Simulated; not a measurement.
# The cost of calculations on CoF4

CoF4 (SMILES [F][Co]([F])([F])[F]) has 5 atoms, and is taken here as neutral and with spin multiplicity 2. A geometry optimisation at the B3LYP-D4/def2-TZVPP level (188 basis functions) needed 3.0 min, on 4 threads of an Intel Xeon 6975P-C (Granite Rapids). Every run below took under ten minutes.

Neighbour distances at the start: Co–F 1.71 to 1.72 Å. Geometry optimisations, run with an electronic-structure code. Settings: unrestricted.

| Method | Basis | Energy (hartree) | Dipole (D) | Wall time | Hardware |
| --- | --- | --- | --- | --- | --- |
| PBE-D4 | def2-SVP (87 functions) | −1781.03927 | 0.67 | 3.7 min | 2 threads, Intel Xeon at 2.5 GHz (Skylake/Cascade Lake) |
| r²SCAN-D4 | def2-TZVPP (188 functions) | −1782.16895 | 0.72 | 2.8 min | 4 threads, Intel Xeon 6975P-C (Granite Rapids) |
| HF | def2-SVP (87 functions) | −1778.58817 | 0.82 | 8.3 min | 2 threads, Intel Xeon at 2.5 GHz (Skylake/Cascade Lake) |
| B3LYP-D4 | def2-TZVPP (188 functions) | −1782.34616 | 0.85 | 3.0 min | 4 threads, Intel Xeon 6975P-C (Granite Rapids) |
| PBE0-D4 | def2-TZVPP (188 functions) | −1781.67802 | 0.88 | 6.7 min | 4 threads, AMD EPYC 7R13 (Zen 3) |

No ratio to PBE-D4/def2-SVP is drawn for r²SCAN-D4/def2-TZVPP, B3LYP-D4/def2-TZVPP or PBE0-D4/def2-TZVPP, since the runs differ in hardware and settings. ⟨S²⟩ of the unrestricted determinant reaches 2.76, against 0.75 for a pure spin state.

The B3LYP-D4/def2-TZVPP run was launched with `dft run input.yaml --threads 4 --pin off --max-ram 10240MiB --backend cpu --events-out ev --progress --plain --runs-dir out`.

Each time is the wall time of a single run on a shared host, where other jobs can slow it. The program was a development build of December 2026, and later builds may differ in speed. Unless noted, its times include a search for a lower state from other starts. The results hold for the settings shown, and need not be converged.
